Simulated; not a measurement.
# Mo12BSi24: results and run times by method

The system is a supercell of composition Mo12BSi24. A run at the r²SCAN level (37 atoms, 3×3×2 k mesh) finished in 34 s, on 8 threads of an Arm Neoverse V2. Every run below took under a minute.

Cell: 37 atoms, edges of 9.093, 9.093 and 13.640 Å, angles of 138.6°, 138.6° and 60°, 13.21 Å³ per atom. Single points with forces, computed with an electronic-structure code. Settings: a 3×3×2 k mesh; no spin polarisation. Hardware for each run: 8 threads of an Arm Neoverse V2.
- LDA (plane waves to 420 eV with PAW (an earlier set)): 16 s; no gap, largest force 0.109 eV/Å
- PBEsol (plane waves to 420 eV with PAW (an earlier set)): 16 s; no gap, largest force 0.064 eV/Å
- r²SCAN (plane waves to 500 eV with PAW (an earlier set)): 34 s; no gap, largest force 0.104 eV/Å

No ratio to LDA is drawn for r²SCAN, since the runs differ in settings.

The r²SCAN run was launched with `dft run input.yaml --threads 8 --pin off --max-ram 19783MiB --backend cpu --events-out ev --progress --plain --runs-dir out`.

Times are wall-clock times, each measured once on a host shared with other jobs, which makes it rough. The program was a development build of December 2026, and later builds may differ in speed. The 3×3×2 mesh is coarse, and a denser one would cost more. The results hold for the settings shown, and need not be converged.
